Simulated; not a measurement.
# How long does CCSD(T) take for CH4OSSi?

CH4OSSi (SMILES O=C([SiH3])S) has 8 atoms, and is taken here as neutral and with spin multiplicity 1. A run at the CCSD(T)/def2-TZVPP level (202 basis functions) finished in 72 s, on 2 threads of an Arm Neoverse V1. Every run below took under five minutes.

Neighbour distances include: C–S 1.79 Å, Si–C 1.93 Å, C–O 1.20 Å, S–H 1.35 Å. Single points, computed with an electronic-structure code. Hardware for each run: 2 threads of an Arm Neoverse V1.

| Method | Basis | Energy (hartree) | Correlation energy (hartree) | HOMO–LUMO gap (eV) | Dipole (D) | Wall time | Notes |
| --- | --- | --- | --- | --- | --- | --- | --- |
| LDA | def2-TZVPP (202 functions) | −800.03327 | – | 3.44 | – | 1.5 s |  |
| BLYP-D4 | def2-TZVPP (202 functions) | −803.46299 | – | 3.54 | – | 2.5 s |  |
| B97M-V | def2-TZVPP (202 functions) | −803.27683 | – | 4.07 | – | 13 s |  |
| r²SCAN-D4 | def2-TZVPP (202 functions) | −803.36404 | – | 3.90 | 1.33 | 6.0 s | also forces |
| BHLYP-D4 | def2-TZVPP (202 functions) | −803.41498 | – | 8.31 | – | 3.7 s |  |
| HSE06-D4 | def2-TZVPP (202 functions) | −803.06934 | – | 5.07 | – | 3.9 s |  |
| PBE0-D4 | def2-TZVPP (202 functions) | −803.08915 | – | 5.85 | – | 3.4 s |  |
| B2PLYP | def2-TZVPP (202 functions) | −803.14413 | – | – | – | 6.5 s | 12 frozen orbitals |
| MP2 | def2-QZVPP (374 functions) | −802.34570 | −0.74342 | – | – | 21 s | 12 frozen orbitals |
| RPA@PBE | def2-TZVPP (202 functions) | −802.67415 | −1.15957 | – | – | 6.0 s | 12 frozen orbitals |
| CCSD(T) | def2-TZVPP (202 functions) | −802.33884 | −0.76205 | – | – | 72 s | 12 frozen orbitals |

With matching settings and hardware, B2PLYP/def2-TZVPP took about 4.3 times as long as LDA/def2-TZVPP, RPA@PBE/def2-TZVPP about 4.0 times and CCSD(T)/def2-TZVPP about 48 times. No ratio to LDA/def2-TZVPP is drawn for r²SCAN-D4/def2-TZVPP or MP2/def2-QZVPP, since the runs differ in settings.

The CCSD(T)/def2-TZVPP run was launched with `dft run in.yaml --threads 2 --pin off --events-out ev --progress --plain --max-ram 4352MiB`.

Each time is the wall time of a single run on a host shared with other jobs, which makes it rough. The program was a development build of December 2026, and later builds may differ in speed. Unless noted, its times include a search for a lower state from other starts. Results belong to these settings; their convergence is not shown here.
